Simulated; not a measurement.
# C2H3F2I at 11 levels of theory: results, times and hardware

C2H3F2I (SMILES FCC(F)I) has 8 atoms, and is taken here as neutral and with spin multiplicity 1. A run at the CCSD(T)/def2-TZVPP level (216 basis functions) finished in 2.1 min, on 4 threads of an AMD EPYC 7B13 (Zen 3). Every run below took under five minutes.

Neighbour distances: C–I 2.15 Å, C–F 1.35 to 1.38 Å, C–C 1.50 Å, C–H 1.09 Å. Single points, run with an electronic-structure code. Settings: core potential. Hardware for each run: 4 threads of an AMD EPYC 7B13 (Zen 3).

| Method | Basis | Energy (hartree) | Correlation energy (hartree) | HOMO–LUMO gap (eV) | Dipole (D) | Wall time | Notes |
| --- | --- | --- | --- | --- | --- | --- | --- |
| BLYP-D4 | def2-TZVPP (216 functions) | −575.42477 | – | 4.34 | – | 1.4 s |  |
| revPBE-D4 | def2-TZVPP (216 functions) | −575.48652 | – | 4.44 | – | 1.4 s |  |
| B97M-V | def2-TZVPP (216 functions) | −575.42989 | – | 4.98 | – | 5.5 s |  |
| r²SCAN-D4 | def2-TZVPP (216 functions) | −575.50700 | – | 4.89 | 1.33 | 3.1 s | also forces |
| HSE06-D4 | def2-TZVPP (216 functions) | −575.23823 | – | 5.74 | – | 2.3 s |  |
| PBE0-D4 | def2-TZVPP (216 functions) | −575.25243 | – | 6.51 | – | 2.0 s |  |
| ωB97M-V | def2-TZVPP (216 functions) | −575.41544 | – | – | – | 5.5 s |  |
| PBE-QIDH | def2-TZVPP (216 functions) | −575.05853 | – | – | – | 4.1 s | 8 frozen orbitals |
| MP2 | def2-QZVPP (400 functions) | −574.70727 | −1.57344 | – | – | 13 s | 8 frozen orbitals |
| RPA@PBE | def2-TZVPP (216 functions) | −574.96567 | −1.90526 | – | – | 3.9 s | 8 frozen orbitals |
| CCSD(T) | def2-TZVPP (216 functions) | −574.47942 | −1.35900 | – | – | 2.1 min | 8 frozen orbitals |

On like hardware and at like settings, PBE-QIDH/def2-TZVPP took about 2.9 times as long as BLYP-D4/def2-TZVPP, RPA@PBE/def2-TZVPP about 2.7 times and CCSD(T)/def2-TZVPP about 89 times. No ratio to BLYP-D4/def2-TZVPP is drawn for r²SCAN-D4/def2-TZVPP or MP2/def2-QZVPP, since the runs differ in settings.

The CCSD(T)/def2-TZVPP run was launched with `dft run in.yaml --threads 4 --pin off --events-out ev --progress --plain --max-ram 10444MiB`.

Times are wall-clock times, each measured once on a host shared with other jobs, which makes it rough. The times of the program are those of a development build of December 2026. Unless noted, its times include a search for a lower state from other starts. Results belong to these settings; their convergence is not shown here.
